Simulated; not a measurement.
# How long does HSE06 take for Zn15HSe16?

The system is a supercell of composition Zn15HSe16 with a charge of −1 per cell. A run at the HSE06 level (32 atoms, 1×1×1 shifted k mesh) took 3.5 min, on 8 threads of an Arm Neoverse N1, building on an earlier run. Every run below took under five minutes.

Cell: 32 atoms, edges of 9.812 Å, angles of 109.5°, 22.72 Å³ per atom. Single points with forces, run with an electronic-structure code. Settings: a 1×1×1 shifted k mesh; no spin polarisation. Each run used 8 threads of an Arm Neoverse N1.
- PBE (plane waves to 550 eV with PAW (an earlier set)): 22 s; gap 2.79 eV, largest force 0.032 eV/Å
- r²SCAN (plane waves to 500 eV with PAW (an earlier set)): 24 s; gap 3.28 eV, largest force 0.337 eV/Å
- HSE06 (plane waves to 420 eV with PAW (an earlier set); started from an earlier run; also populations and analysis of states): 3.5 min; largest force 0.354 eV/Å

No ratio to PBE is drawn for r²SCAN or HSE06, since the runs differ in settings. At one k point in this cell, the results of HSE06 may be off.

The HSE06 run was launched with `dft run input.yaml --threads 8 --pin off --max-ram 19783MiB --backend cpu --events-out ev --progress --plain --runs-dir out`.

Each time is the wall time of a single run on a shared host, where other jobs can slow it. The times of the program are those of a development build of December 2026. Gaps lie between the cell's highest filled and lowest empty level on the k mesh. The 1×1×1 mesh is coarse, and a denser one would cost more. The results hold for the settings shown, and need not be converged.
